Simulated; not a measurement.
# What PBEsol and HSE06 cost for Ga5Al3N8

The system is a crystal of composition Ga5Al3N8. A run at the HSE06 level (16 atoms, 4×4×4 k mesh) took 1.7 min, on 4 threads of an Intel Xeon 6975P-C (Granite Rapids). Every run below took under five minutes.

Cell: 16 atoms, space group Cm, edges of 5.119, 6.309 and 6.310 Å, angles of 120°, 90° and 90°, 11.03 Å³ per atom. Single points with bands on a path, run with an electronic-structure code. Settings: no spin polarisation. Each run used 4 threads of an Intel Xeon 6975P-C (Granite Rapids).

| Method | Basis | k mesh | Gap (eV) | Pressure (GPa) | Largest force (eV/Å) | Wall time | Notes |
| --- | --- | --- | --- | --- | --- | --- | --- |
| PBEsol | PAW, 420 eV | 4×4×4 | 2.63 | 0.0 | 0.006 | 4.5 s | also forces and stress |
| r²SCAN | PAW, 500 eV | 6×4×4 | 3.17 | −0.4 | 0.075 | 13 s | also forces and stress |
| HSE06 | PAW, 420 eV | 4×4×4 | 3.99 | – | – | 1.7 min |  |

No ratio to PBEsol is drawn for r²SCAN or HSE06, since the runs differ in settings. From PBEsol to HSE06 the gap goes from 2.63 to 3.99 eV.

The HSE06 run was launched with `dft run input.yaml --threads 4 --pin off --max-ram 10240MiB --backend cpu --events-out ev --progress --plain --runs-dir out`.

Times are wall-clock times, each measured once on a host shared with other jobs, which makes it rough. The program was a development build of December 2026, and later builds may differ in speed. Gaps are read on the k mesh, which can miss the band edges. Results belong to these settings; their convergence is not shown here.
